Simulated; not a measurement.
How long does r²SCAN take for C4H4Cl3NO?

C4H4Cl3NO (SMILES N=C(CC=O)C(Cl)(Cl)Cl) has 13 atoms, and is taken here as neutral and with spin multiplicity 1. A run at the r²SCAN-D4/def2-SVP level (158 basis functions) needed 3.6 s, on 4 threads of an Arm Neoverse V1. Every run below took under ten seconds.

Neighbour distances include: C–Cl 1.76 to 1.79 Å, C–O 1.20 Å, C–N 1.25 Å, C–C 1.51 to 1.52 Å. Single points, run with an electronic-structure code. Each run used 4 threads of an Arm Neoverse V1.

Method     Basis                     Energy (hartree)  Wall time  Notes
r²SCAN-D4  def2-SVP (158 functions)  −1664.47729       3.6 s      no search from other starts
HF         STO-3G (61 functions)     −1643.17733       0.38 s

No ratio is drawn from the two times, since the runs differ in settings.

The r²SCAN-D4/def2-SVP run was launched with:
    dft run input.yaml --threads 4 --pin off --max-ram 7830MiB --events-out events.jsonl --progress --plain --runs-dir runs

Each time is the wall time of a single run on a host shared with other jobs, which makes it rough. The times of the program are those of a development build of December 2026. Unless noted, its times include a search for a lower state from other starts. Results belong to these settings; their convergence is not shown here.
